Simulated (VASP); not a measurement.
# The cost of calculations on UBiTe

The system is a crystal of composition UBiTe. A run at the HSE06 level (6 atoms, 4×4×2 k mesh) took 81 min in VASP, on one NVIDIA H100 GPU and 1 MPI rank on an AMD EPYC 7R13 (Zen 3).

Cell: 6 atoms, space group P4/nmm, edges of 4.495, 4.495 and 9.653 Å, angles of 90°, 32.51 Å³ per atom. Single points with forces, stress and populations, computed with VASP 6.6.1. Settings: a 4×4×2 k mesh; spin-polarised.

| Method | Basis | Gap (eV) | Pressure (GPa) | Largest force (eV/Å) | Net moment (μB) | Wall time | Hardware |
| --- | --- | --- | --- | --- | --- | --- | --- |
| PBE | PAW (Bi_d, Te, U), 500 eV | none | −3.4 | 0.235 | 5.44 | 4.2 min | 1 MPI rank, Intel Xeon Platinum 8375C (Ice Lake) |
| HSE06 | PAW (Bi_d, Te, U), 450 eV | none | −2.6 | 0.158 | 5.75 | 81 min | 1 × NVIDIA H100 + 1 MPI rank, AMD EPYC 7R13 (Zen 3) |

No cost ratio is given, since the runs differ in hardware and settings. The time of HSE06 includes a first step with PBE, which took 3.1 min.

Each step of the HSE06 run was launched with `mpirun -np 1 vasp_std > vasp.out`.

Each time is the wall time of a single run on a shared host, where other jobs can slow it. Other jobs may have used the GPU too. Some runs may not have reached the lowest state. Results belong to these settings; their convergence is not shown here.
